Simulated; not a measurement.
# How long does CCSD(T) take for CH6B2OS?

CH6B2OS has 11 atoms, and is taken here as neutral and with spin multiplicity 1. A run at the CCSD(T)/def2-TZVPP level (250 basis functions) needed 2.5 min, on 4 threads of an Arm Neoverse V1.

Neighbour distances include: C–S 1.83 Å, B–S 2.06 Å, B–O 1.35 Å, B–C 1.61 Å. Single points, computed with an electronic-structure code. Each one ran with 4 threads of an Arm Neoverse V1.

| Method | Basis | Energy (hartree) | Correlation energy (hartree) | HOMO–LUMO gap (eV) | Dipole (D) | Wall time | Notes |
| --- | --- | --- | --- | --- | --- | --- | --- |
| PBE-D4 | def2-TZVPP (250 functions) | −564.54548 | – | 4.15 | 1.91 | 2.7 s | also forces |
| r²SCAN-D4 | def2-TZVPP (250 functions) | −564.80713 | – | 4.71 | 1.93 | 5.5 s | also forces |
| PBE0-D4 | def2-TZVPP (250 functions) | −564.59735 | – | 6.37 | – | 3.2 s |  |
| ωB97M-V | def2-TZVPP (250 functions) | −564.83198 | – | 10.47 | 1.93 | 13 s | also forces |
| ωB97X-V | def2-TZVPP (250 functions) | −564.82134 | – | 10.89 | – | 8.5 s |  |
| B2PLYP | def2-TZVPP (250 functions) | −564.65822 | – | – | – | 6.0 s | 9 frozen orbitals |
| MP2 | def2-QZVPP (478 functions) | −564.09298 | −0.86425 | – | – | 26 s | 9 frozen orbitals |
| CCSD(T) | def2-TZVPP (250 functions) | −564.09853 | −0.88873 | – | – | 2.5 min | 9 frozen orbitals |

On like hardware and at like settings, r²SCAN-D4/def2-TZVPP took about 2.0 times as long as PBE-D4/def2-TZVPP, and ωB97M-V/def2-TZVPP about 4.6 times. No ratio to PBE-D4/def2-TZVPP is drawn for the other higher levels, since the runs differ in settings.

The CCSD(T)/def2-TZVPP run was launched with `dft run in.yaml --threads 4 --pin off --events-out ev --progress --plain --max-ram 10444MiB`.

Times are wall-clock times, each measured once on a host shared with other jobs, which makes it rough. The times of the program are those of a development build of December 2026. Unless noted, its times include a search for a lower state from other starts. The results hold for the settings shown, and need not be converged.
